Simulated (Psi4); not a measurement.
# The cost of calculations on P2H2F2

P2H2F2 has 6 atoms, and is taken here with a charge of −1 and with spin multiplicity 2. A run at the TPSSh/6-311+G** level (116 basis functions) needed 2.8 min in Psi4, on 1 thread of an Intel Xeon Platinum 8259CL (Cascade Lake). Every run below took under five minutes.

Neighbour distances: P–P 2.19 Å, P–F 1.62 Å, P–H 1.40 Å. Single points with forces, computed with Psi4 1.11. Settings: 6-311+G** (116 functions); unrestricted.
- PBE: 43 s on 1 thread of an Intel Xeon 6975P-C (Granite Rapids); energy −883.19012 hartree
- TPSS: 99 s on 1 thread of an Intel Xeon 6975P-C (Granite Rapids); energy −883.74653 hartree
- TPSSh: 2.8 min on 1 thread of an Intel Xeon Platinum 8259CL (Cascade Lake); energy −883.71003 hartree

No ratio to PBE is drawn for TPSS or TPSSh, since the runs differ in hardware or settings. The highest filled level lies above zero in at least one run, where the extra charge is then held only by the finite basis.

The TPSSh run was launched with `psi4 --qcschema job.json -n 1 --memory 1600MB`.

Each time is the wall time of a single run on a shared host, where other jobs can slow it. Results belong to these settings; their convergence is not shown here.
